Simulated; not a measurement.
# CH5AlBeSn: results and run times by method

CH5AlBeSn has 9 atoms, and is taken here as neutral and with spin multiplicity 1. A run at the r²SCAN-D4/def2-SVP level (92 basis functions) needed 6.0 s, on 1 thread of an Intel Xeon at 2.5 GHz (Skylake/Cascade Lake). Every run below took under ten seconds.

Neighbour distances include: Al–Sn 2.81 Å, Be–Sn 2.33 Å, Al–C 2.02 Å, Be–Al 2.26 Å. No bond of normal length joins CH4AlBeSn and H, which come within 2.16 Å. Single points, computed with an electronic-structure code. Each one ran with 1 thread of an Intel Xeon at 2.5 GHz (Skylake/Cascade Lake).
- r²SCAN-D4 (def2-SVP, 92 functions; no search from other starts; core potential): 6.0 s; energy −512.39227 hartree
- HF (STO-3G, 51 functions): 1.9 s; energy −6256.91283 hartree

No ratio is drawn from the two times, since the runs differ in settings.

The r²SCAN-D4/def2-SVP run was launched with `dft run input.yaml --threads 1 --pin off --max-ram 2610MiB --events-out events.jsonl --progress --plain --runs-dir runs`.

Each time is the wall time of a single run on a host shared with other jobs, which makes it rough. The times of the program are those of a development build of December 2026. Unless noted, its times include a search for a lower state from other starts. Results belong to these settings; their convergence is not shown here.
